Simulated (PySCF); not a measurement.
# How long does MP2 take for C3H3F2?

C3H3F2 (SMILES C=[C]C(F)F) has 8 atoms, and is taken here as neutral and with spin multiplicity 2. A run at the MP2/def2-TZVP level (173 basis functions) finished in 66 s in PySCF, on 1 thread of an Arm Neoverse V1. Every run below took under five minutes.

Neighbour distances: C–F 1.35 Å, C–C 1.31 to 1.48 Å, C–H 1.10 to 1.11 Å. Single point, computed with PySCF 2.14.0 (with in-house routines). Settings: def2-TZVP (173 functions); unrestricted; density fitting. M06-2X took 27 s on 1 thread of an Arm Neoverse V1. Result: energy −315.70954 hartree, dipole 2.68 D.

Another geometry was used too. Neighbour distances: C–F 1.36 to 1.38 Å, C–C 1.29 to 1.46 Å, C–H 1.08 to 1.10 Å. Single point, computed with PySCF 2.14.0. Settings: def2-TZVP (173 functions); unrestricted. MP2 (5 frozen orbitals) took 66 s on 1 thread of an Arm Neoverse V1. Result: energy −315.19425 hartree, correlation energy −0.92303 hartree.

⟨S²⟩ of the unrestricted determinant reaches 0.92, against 0.75 for a pure spin state.

The MP2 run was launched with `OMP_NUM_THREADS=1 python job.py`.

Times are wall-clock times, each measured once on a shared host, where other jobs can slow it. Results belong to these settings; their convergence is not shown here.
